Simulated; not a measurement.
# Timings for EuCdPb: PBE, r²SCAN and more

The system is a crystal of composition EuCdPb. A relaxation of cell and atoms at the r²SCAN level (6 atoms, 9×9×4 k mesh) finished in 2.1 min, on 8 threads of an Arm Neoverse V2.

Starting cell: 6 atoms, space group P6_3mc, edges of 5.048, 5.048 and 8.005 Å, angles of 90°, 90° and 120°, 29.44 Å³ per atom. Relaxations of cell and atoms, run with an electronic-structure code. Further output: populations. Settings: a 9×9×4 k mesh; spin-polarised.

| Method | Basis | Relaxed volume (Å³/atom) | Gap (eV) | Net moment (μB) | Wall time | Hardware |
| --- | --- | --- | --- | --- | --- | --- |
| PBE | PAW, 420 eV | 29.72 | none | 14.02 | 70 s | 8 threads, Arm Neoverse V1 |
| PBEsol | PAW, 420 eV | 27.58 | none | 14.00 | 93 s | 8 threads, Arm Neoverse V1 |
| r²SCAN | PAW, 500 eV | 29.04 | none | 14.03 | 2.1 min | 8 threads, Arm Neoverse V2 |

No ratio to PBE is drawn for r²SCAN, since the runs differ in hardware and settings.

The r²SCAN run was launched with `dft run input.yaml --threads 8 --pin off --max-ram 14336MiB --backend cpu --events-out ev --progress --plain --runs-dir out`.

Each time is the wall time of a single run on a shared host, where other jobs can slow it. The times of the program are those of a development build of December 2026. Some runs may not have reached the lowest state. Results belong to these settings; their convergence is not shown here.
